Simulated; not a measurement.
# TaAlH3O3F5 at 10 levels of theory: results, times and hardware

TaAlH3O3F5 has 13 atoms, and is taken here as neutral and with spin multiplicity 1. A run at the CCSD(T)/def2-TZVPP level finished in 28 s, on one NVIDIA H100 GPU and 2 threads of an AMD EPYC 7R13 (Zen 3).

Neighbour distances include: Ta–Al 3.13 Å, Ta–F 1.85 to 2.06 Å, Ta–O 2.10 Å, Al–F 1.86 Å. Single points, computed with an electronic-structure code. Settings: def2-TZVPP; core potential.

| Method | Energy (hartree) | Dipole (D) | Wall time | Hardware | Notes |
| --- | --- | --- | --- | --- | --- |
| LDA | −1021.18738 | 1.95 | 1.1 s | 8 threads, AMD EPYC 9R45 (Zen 5) | also forces |
| PBE-D4 | −1026.29558 | 1.86 | 1.5 s | 8 threads, AMD EPYC 9R45 (Zen 5) | also forces |
| B97M-V | −1026.80090 | 1.91 | 4.3 s | 8 threads, AMD EPYC 9R45 (Zen 5) | also forces |
| r²SCAN-D4 | −1026.81259 | 1.91 | 2.5 s | 8 threads, AMD EPYC 9R45 (Zen 5) | also forces |
| B3LYP-D4 | −1027.15559 | 1.95 | 3.2 s | 8 threads, AMD EPYC 9R45 (Zen 5) | also forces |
| PBE0-D4 | −1026.25639 | 1.96 | 3.3 s | 8 threads, AMD EPYC 9R45 (Zen 5) | also forces |
| ωB97M-V | −1026.82581 | 1.94 | 6.2 s | 8 threads, AMD EPYC 9R45 (Zen 5) | also forces |
| PBE-QIDH | −1025.98423 | – | 3.9 s | 8 threads, AMD EPYC 9R45 (Zen 5) |  |
| MP2 | −1025.22031 | – | 2.9 s | 8 threads, AMD EPYC 9R45 (Zen 5) |  |
| CCSD(T) | −1025.28584 | – | 28 s | 1 × NVIDIA H100 + 2 threads, AMD EPYC 7R13 (Zen 3) |  |

At the same numerical settings on the same kind of machine, r²SCAN-D4 took about 1.7 times as long as PBE-D4, and ωB97M-V about 4.1 times. No ratio to PBE-D4 is drawn for PBE-QIDH, MP2 or CCSD(T), since the runs differ in hardware or settings.

The MP2 run was launched with `dft run input.yaml --threads 8 --pin off --max-ram 18432MiB --backend cpu --events-out ev --progress --plain --runs-dir out`.

Each time is the wall time of a single run on a shared host, where other jobs can slow it. Other jobs may have used the GPU too. The program was a development build of December 2026, and later builds may differ in speed. Unless noted, its times include a search for a lower state from other starts. The results hold for the settings shown, and need not be converged.
